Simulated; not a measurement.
# What PBE and MP2 cost for Ta4Si2

Ta4Si2 has 6 atoms, and is taken here as neutral and with spin multiplicity 5, which need not be its ground state. A run at the MP2/def2-TZVP level (234 basis functions) took 43 s, on 4 threads of an Intel Xeon Platinum 8488C (Sapphire Rapids), building on an earlier run. Every run below took under five minutes.

Neighbour distances: Ta–Ta 2.51 to 4.00 Å, Ta–Si 2.52 to 2.61 Å. Single points, run with an electronic-structure code. Settings: def2-TZVP (234 functions); unrestricted; no search from other starts; core potential; started from an earlier run. Each one ran with 4 threads of an Intel Xeon Platinum 8488C (Sapphire Rapids).
- PBE-D4: 7.0 s; energy −806.85700 hartree
- r²SCAN-D4: 18 s; energy −807.02886 hartree
- PBE0-D4: 15 s; energy −806.67145 hartree
- r²SCANh-D4: 28 s; energy −806.92703 hartree
- ωB97M-V: 61 s; energy −806.47674 hartree
- MP2 (10 frozen orbitals): 43 s; energy −804.88141 hartree, correlation energy −1.74380 hartree

No ratio to PBE-D4 is drawn for the higher levels, because of a start from an earlier run. ⟨S²⟩ of the unrestricted determinant reaches 7.95, against 6.00 for a pure spin state.

The MP2 run was launched with `dft run in.yaml --threads 4 --pin off --events-out ev --progress --plain --max-ram 4787MiB`.

Times are wall-clock times, each measured once on a shared host, where other jobs can slow it. The times of the program are those of a development build of December 2026. The results hold for the settings shown, and need not be converged.
